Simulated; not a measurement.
# SiH2S2: results and run times by method

SiH2S2 has 5 atoms, and is taken here as neutral and with spin multiplicity 1. A run at the CCSD(T)/def2-TZVPP level (154 basis functions) took 13 s, on 2 threads of an Arm Neoverse V2. Every run below took under a minute.

Neighbour distances: Si–S 1.94 Å, S–H 1.34 Å. No bond of normal length joins SiS and H2S, which come within 3.14 Å. Single points, run with an electronic-structure code. Settings: def2-TZVPP (154 functions). Each one ran with 2 threads of an Arm Neoverse V2.

| Method | Energy (hartree) | Correlation energy (hartree) | HOMO–LUMO gap (eV) | Wall time | Notes |
| --- | --- | --- | --- | --- | --- |
| PBE-D4 | −1086.63781 | – | – | 1.4 s |  |
| r²SCAN-D4 | −1087.03746 | – | – | 3.0 s |  |
| B3LYP-D4 | −1087.18742 | – | – | 1.7 s |  |
| PBE0-D4 | −1086.72252 | – | 5.08 | 1.9 s |  |
| ωB97M-V | −1087.05939 | – | – | 6.0 s |  |
| CCSD(T) | −1085.72901 | −0.52835 | – | 13 s | 15 frozen orbitals |

At the same numerical settings on the same kind of machine, r²SCAN-D4 took about 2.2 times as long as PBE-D4, ωB97M-V about 4.5 times and CCSD(T) about 9.3 times.

The CCSD(T) run was launched with `dft run in.yaml --threads 2 --pin off --events-out ev --progress --plain --max-ram 4352MiB`.

Times are wall-clock times, each measured once on a shared host, where other jobs can slow it. The times of the program are those of a development build of December 2026. Unless noted, its times include a search for a lower state from other starts. Results belong to these settings; their convergence is not shown here.
